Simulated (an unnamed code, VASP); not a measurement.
# How long does r²SCAN take for MnBiO3?

The system is a crystal of composition MnBiO3. A run at the r²SCAN+U level (10 atoms, 6×6×3 k mesh) finished in 88 s in the unnamed code, on 2 threads of an Arm Neoverse V1, building on an earlier run.

Starting cell: 5 atoms, space group Pm-3m, edges of 3.923 Å, angles of 90°, 12.07 Å³ per atom. Relaxation of cell and atoms, run with VASP 6.6.1. Further output: populations. Settings: plane waves to 600 eV with PAW (Bi_d, Mn_pv, O); a 6×6×6 k mesh; spin-polarised; PBEsol+U (U = 4.44 eV on Mn). Result: relaxed volume 11.69 Å³/atom, no gap, net moment 3.97 μB.

Another cell: 10 atoms, space group Pm-3m, edges of 4.029, 4.029 and 8.058 Å, angles of 90°, 13.08 Å³ per atom. Single point with forces, stress, DOS, Bader charges, populations and fields on a grid, computed with the unnamed code. Settings: plane waves to 500 eV with PAW; a 6×6×3 k mesh; spin-polarised; started from an earlier run. r²SCAN+U (U = 2.95 eV on Mn) took 88 s on 2 threads of an Arm Neoverse V1. Result: no gap, pressure −14.6 GPa, largest force 0.153 eV/Å, net moment 0.04 μB.

The r²SCAN+U run was launched with `dft run input.yaml --threads 2 --pin off --max-ram 5120MiB --backend cpu --events-out ev --progress --plain --runs-dir out`.

Each time is the wall time of a single run on a host shared with other jobs, which makes it rough. The times of the unnamed code are those of a development build of December 2026. Results belong to these settings; their convergence is not shown here.
